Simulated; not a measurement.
# C2H4O2 at 10 levels of theory: results, times and hardware

C2H4O2 (SMILES C=O.C=O) has 8 atoms, and is taken here as neutral and with spin multiplicity 1. A run at the MP2/def2-QZVPPD level (390 basis functions) needed 11 s, on 4 threads of an Arm Neoverse V2. Every run below took under a minute.

Neighbour distances: C–O 1.20 Å, C–H 1.11 Å. No bond of normal length joins CH2O and CH2O, which come within 1.75 Å. Single points, run with an electronic-structure code. Settings: aug-cc-pVDZ (128 functions). Each one ran with 1 thread of an Intel Xeon at 2.5 GHz (Skylake/Cascade Lake).

| Method | Energy (hartree) | Correlation energy (hartree) | Wall time | Notes |
| --- | --- | --- | --- | --- |
| PBE-D4 | −228.77503 | – | 6.0 s |  |
| revPBE | −228.97293 | – | 4.8 s |  |
| HF | −227.76530 | – | 1.9 s |  |
| B3LYP | −229.03721 | – | 6.3 s |  |
| PBE0-D3(BJ) | −228.77576 | – | 4.5 s |  |
| B2PLYP | −228.83093 | – | 11 s | 4 frozen orbitals |
| RPA@PBE | −228.76794 | −1.04267 | 11 s | 4 frozen orbitals |
| CCSD(T) | −228.48603 | −0.72072 | 41 s | 4 frozen orbitals |

At the same numerical settings on the same kind of machine, B3LYP took about as long as PBE-D4, B2PLYP about 1.7 times as long and RPA@PBE about 1.8 times as long. No ratio to PBE-D4 is drawn for PBE0-D3(BJ) or CCSD(T), since the runs differ in settings.

Another geometry was used too. Neighbour distances: C–O 1.20 Å, C–H 1.11 Å. No bond of normal length joins CH2O and CH2O, which come within 2.38 Å. Single points, run with an electronic-structure code. Each run used 4 threads of an Arm Neoverse V2.

| Method | Basis | Energy (hartree) | Correlation energy (hartree) | Wall time | Notes |
| --- | --- | --- | --- | --- | --- |
| PBE-D4 | def2-TZVPPD (222 functions) | −228.85136 | – | 1.2 s |  |
| r²SCAN-D4 | def2-TZVPPD (222 functions) | −228.98296 | – | 2.5 s |  |
| MP2 | def2-QZVPPD (390 functions) | −228.69827 | −0.84901 | 11 s | 4 frozen orbitals |

On like hardware and at like settings, r²SCAN-D4/def2-TZVPPD took about 2.1 times as long as PBE-D4/def2-TZVPPD. No ratio to PBE-D4/def2-TZVPPD is drawn for MP2/def2-QZVPPD, since the runs differ in settings.

The MP2/def2-QZVPPD run was launched with `dft run in.yaml --threads 4 --pin off --events-out ev --progress --plain --max-ram 9574MiB`.

Times are wall-clock times, each measured once on a host shared with other jobs, which makes it rough. The times of the program are those of a development build of December 2026. Unless noted, its times include a search for a lower state from other starts. The results hold for the settings shown, and need not be converged.
